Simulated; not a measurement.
# How long does B2GP-PLYP take for AlSbH3F?

AlSbH3F has 6 atoms, and is taken here with a charge of +1 and with spin multiplicity 2. A run at the B2GP-PLYP/def2-TZVP level (136 basis functions) took 4.6 s, on 2 threads of an Intel Xeon Platinum 8581C (Emerald Rapids). Every run below took under a minute.

Neighbour distances: Al–Sb 2.68 Å, Sb–F 1.94 Å, Sb–H 1.72 Å, Al–H 1.58 to 1.59 Å. Single point, computed with an electronic-structure code. Settings: def2-TZVP (136 functions); unrestricted; core potential. B2GP-PLYP (10 frozen orbitals) took 4.6 s on 2 threads of an Intel Xeon Platinum 8581C (Emerald Rapids). Result: energy −583.55757 hartree.

Another geometry was used too. Neighbour distances: Al–Sb 2.78 Å, Sb–F 1.94 Å, Sb–H 1.71 Å, Al–H 1.51 to 1.56 Å. The geometry need not be a minimum. Single point, computed with an electronic-structure code. Settings: def2-TZVPD (166 functions); unrestricted; core potential. ωB97X-V took 35 s on 2 threads of an Intel Xeon Platinum 8581C (Emerald Rapids). Result: energy −583.96712 hartree.

The B2GP-PLYP/def2-TZVP run was launched with `dft run in.yaml --threads 2 --pin off --events-out ev --progress --plain --max-ram 4352MiB`.

Each time is the wall time of a single run on a host shared with other jobs, which makes it rough. The program was a development build of December 2026, and later builds may differ in speed. Unless noted, its times include a search for a lower state from other starts. Results belong to these settings; their convergence is not shown here.
